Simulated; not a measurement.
# How long does r²SCAN take for Ti2GeO?

The system is a crystal of composition Ti2GeO. A run at the r²SCAN level (8 atoms, 12×12×4 k mesh) finished in 33 s, on 1 thread of an Intel Xeon Platinum 8488C (Sapphire Rapids).

Cell: 8 atoms, space group P6_3/mmc, edges of 2.930, 2.930 and 13.776 Å, angles of 90°, 90° and 120°, 12.80 Å³ per atom. Single points with forces and stress, run with an electronic-structure code. Settings: no spin polarisation. Each run used 1 thread of an Intel Xeon Platinum 8488C (Sapphire Rapids).
- PBE (plane waves to 420 eV with PAW; 12×12×2 mesh): 9.4 s; no gap, pressure 0.0 GPa, largest force 0.006 eV/Å
- r²SCAN (plane waves to 500 eV with PAW; 12×12×4 mesh): 33 s; no gap, pressure −3.2 GPa, largest force 0.087 eV/Å

No ratio is drawn from the two times, since the runs differ in settings.

The r²SCAN run was launched with `dft run input.yaml --threads 1 --pin off --max-ram 2560MiB --backend cpu --events-out ev --progress --plain --runs-dir out`.

Each time is the wall time of a single run on a shared host, where other jobs can slow it. The program was a development build of December 2026, and later builds may differ in speed. Results belong to these settings; their convergence is not shown here.
